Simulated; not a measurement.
# How long does B3LYP take for AlH2Cl2F?

AlH2Cl2F has 6 atoms, and is taken here as neutral and with spin multiplicity 1. A geometry optimisation at the B3LYP-D4/def2-SVP level (78 basis functions) finished in 29 s, on 1 thread of an Arm Neoverse V2.

Neighbour distances at the start: Al–Cl 2.09 Å, Al–H 1.57 Å, F–H 0.93 Å. No bond of normal length joins AlHCl2 and HF, which come within 1.86 Å. Geometry optimisation, computed with an electronic-structure code. Settings: def2-SVP (78 functions). B3LYP-D4 took 29 s on 1 thread of an Arm Neoverse V2. Result: energy −1263.63274 hartree, dipole 4.23 D.

Neighbour distances at the start: Al–Cl 2.10 Å, Al–H 1.57 Å, F–H 0.94 Å. No bond of normal length joins AlHCl2 and HF, which come within 1.86 Å. Geometry optimisation, run with an electronic-structure code. Settings: def2-SVP (78 functions). PBE took 28 s on 1 thread of an Arm Neoverse N1. Result: energy −1262.95751 hartree, dipole 3.09 D.

The B3LYP-D4 run was launched with `dft run input.yaml --threads 1 --pin off --max-ram 2048MiB --backend cpu --events-out ev --progress --plain --runs-dir out`.

Times are wall-clock times, each measured once on a shared host, where other jobs can slow it. The times of the program are those of a development build of December 2026. Unless noted, its times include a search for a lower state from other starts. The results hold for the settings shown, and need not be converged.
